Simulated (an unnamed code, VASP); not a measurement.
# The cost of calculations on B18O28

The system is a supercell of composition B18O28. A run at the HSE06 level (46 atoms, 1×1×1 shifted k mesh) needed 25 s in the unnamed code, on 8 threads of an Arm Neoverse V2, building on an earlier run.

Cell: 46 atoms, edges of 7.531, 7.531 and 8.366 Å, angles of 90°, 90° and 120°, 8.93 Å³ per atom. Single points with forces, run with the unnamed code. Settings: a 1×1×1 shifted k mesh; no spin polarisation. Each run used 8 threads of an Arm Neoverse V2.
- PBEsol (plane waves to 550 eV with PAW (an earlier set)): 2.9 s; gap 4.39 eV, largest force 0.016 eV/Å
- r²SCAN (plane waves to 500 eV with PAW (an earlier set)): 3.8 s; gap 5.19 eV, largest force 0.313 eV/Å
- HSE06 (plane waves to 420 eV with PAW (an earlier set); started from an earlier run; also populations and analysis of states): 25 s; gap 6.86 eV, largest force 0.889 eV/Å

No ratio to PBEsol is drawn for r²SCAN or HSE06, since the runs differ in settings.

Cell: 46 atoms, edges of 7.531, 7.531 and 8.366 Å, angles of 90°, 90° and 120°, 8.93 Å³ per atom. Its atoms' positions may differ from those above. Single point with forces and stress, run with VASP 6.6.1. Settings: plane waves to 520 eV with PAW (B, O); a 1×1×1 shifted k mesh; no spin polarisation; symmetry off; HSE06 (PRECFOCK = Fast) on one NVIDIA H100 GPU and 1 MPI rank on an AMD EPYC 7R13 (Zen 3). Result: gap 5.32 eV, pressure 0.0 GPa, largest force 1.206 eV/Å.

The forces show that the atoms are well away from equilibrium.

The HSE06 (unnamed code) run was launched with `dft run input.yaml --threads 8 --pin off --max-ram 19783MiB --backend cpu --events-out ev --progress --plain --runs-dir out`.

Times are wall-clock times, each measured once on a shared host, where other jobs can slow it. The unnamed code was a development build of December 2026, and later builds may differ in speed. Gaps lie between the cell's highest filled and lowest empty level on the k mesh. The 1×1×1 mesh is coarse, and a denser one would cost more. Results belong to these settings; their convergence is not shown here.
